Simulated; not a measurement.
# What HF and r²SCAN cost for C5H2BrNSe

C5H2BrNSe (SMILES C#Cc1c[se]nc1Br) has 10 atoms, and is taken here as neutral and with spin multiplicity 1. A run at the r²SCAN-D4/def2-SVP level (158 basis functions) finished in 2.8 s, on 4 threads of an Arm Neoverse V1. Every run below took under ten seconds.

Neighbour distances include: C–Br 1.88 Å, N–Se 1.78 Å, C–Se 1.84 Å, C–N 1.30 Å. Single points, computed with an electronic-structure code. Hardware for each run: 4 threads of an Arm Neoverse V1.
- r²SCAN-D4 (def2-SVP, 158 functions; no search from other starts): 2.8 s; energy −5221.16186 hartree
- HF (STO-3G, 68 functions): 0.50 s; energy −5160.03248 hartree

No cost ratio is given, since the runs differ in settings.

The r²SCAN-D4/def2-SVP run was launched with `dft run input.yaml --threads 4 --pin off --max-ram 7830MiB --events-out events.jsonl --progress --plain --runs-dir runs`.

Times are wall-clock times, each measured once on a host shared with other jobs, which makes it rough. The times of the program are those of a development build of December 2026. Unless noted, its times include a search for a lower state from other starts. The results hold for the settings shown, and need not be converged.
